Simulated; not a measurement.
# The cost of calculations on NaSi32

The system is a supercell of composition NaSi32 with a charge of +1 per cell. A run at the HSE06 level (33 atoms, 1×1×1 shifted k mesh) needed 22 s, on one NVIDIA H100 GPU and 2 threads of an AMD EPYC 7R13 (Zen 3). Every run below took under a minute.

Cell: 33 atoms, edges of 9.474 Å, angles of 109.5°, 19.84 Å³ per atom. Single points with forces, computed with an electronic-structure code. Settings: no spin polarisation. Hardware for each run: one NVIDIA H100 GPU and 2 threads of an AMD EPYC 7R13 (Zen 3).
- LDA (plane waves to 420 eV with PAW (an earlier set); 1×1×1 shifted mesh): 8.8 s; gap 2.06 eV, largest force 0.056 eV/Å
- PBE (plane waves to 420 eV with PAW (an earlier set); 2×2×2 shifted mesh): 9.6 s; gap 1.36 eV, largest force 0.076 eV/Å
- r²SCAN (plane waves to 500 eV with PAW (an earlier set); 1×1×1 shifted mesh): 11 s; gap 2.42 eV, largest force 0.039 eV/Å
- HSE06 (plane waves to 420 eV with PAW (an earlier set); 1×1×1 shifted mesh): 22 s; largest force 0.068 eV/Å

No ratio to PBE is drawn for r²SCAN or HSE06, since the runs differ in settings. At one k point in this cell, the results of HSE06 may be off.

Times are wall-clock times, each measured once on a shared host, where other jobs can slow it. Other jobs may have used the GPU too. The program was a development build of December 2026, and later builds may differ in speed. Gaps lie between the cell's highest filled and lowest empty level on the k mesh. The 1×1×1 mesh is coarse, and a denser one would cost more. Results belong to these settings; their convergence is not shown here.
